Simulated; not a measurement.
# How long does RPA@PBE take for Pb5?

Pb5 has 5 atoms, and is taken here with a charge of −1 and with spin multiplicity 2. A run at the RPA@PBE/def2-TZVPD level (280 basis functions) took 35 s, on 4 threads of an Arm Neoverse V2, building on an earlier run.

Neighbour distances: Pb–Pb 3.04 to 3.54 Å. Single points, run with an electronic-structure code. Settings: def2-TZVPD (280 functions); unrestricted; no search from other starts; core potential; started from an earlier run. Each run used 4 threads of an Arm Neoverse V2.

| Method | Energy (hartree) | Correlation energy (hartree) | Wall time | Notes |
| --- | --- | --- | --- | --- |
| PBE-D4 | −964.83042 | – | 13 s | also forces |
| r²SCAN-D4 | −965.10089 | – | 23 s |  |
| B3LYP-D4 | −965.00038 | – | 24 s |  |
| LC-ωPBE | −964.71261 | – | 52 s |  |
| PBE0-D4 | −964.65962 | – | 23 s |  |
| B2PLYP | −963.53081 | – | 44 s | 20 frozen orbitals |
| MP2 | −961.45784 | −2.09129 | 53 s | 20 frozen orbitals |
| RPA@PBE | −961.79798 | −2.51291 | 35 s | 20 frozen orbitals |

No ratio to PBE-D4 is drawn for the higher levels, since the runs differ in settings. ⟨S²⟩ of the unrestricted determinant reaches 1.11, against 0.75 for a pure spin state.

The RPA@PBE run was launched with `dft run in.yaml --threads 4 --pin off --events-out ev --progress --plain --max-ram 4787MiB`.

Each time is the wall time of a single run on a host shared with other jobs, which makes it rough. The program was a development build of December 2026, and later builds may differ in speed. The results hold for the settings shown, and need not be converged.
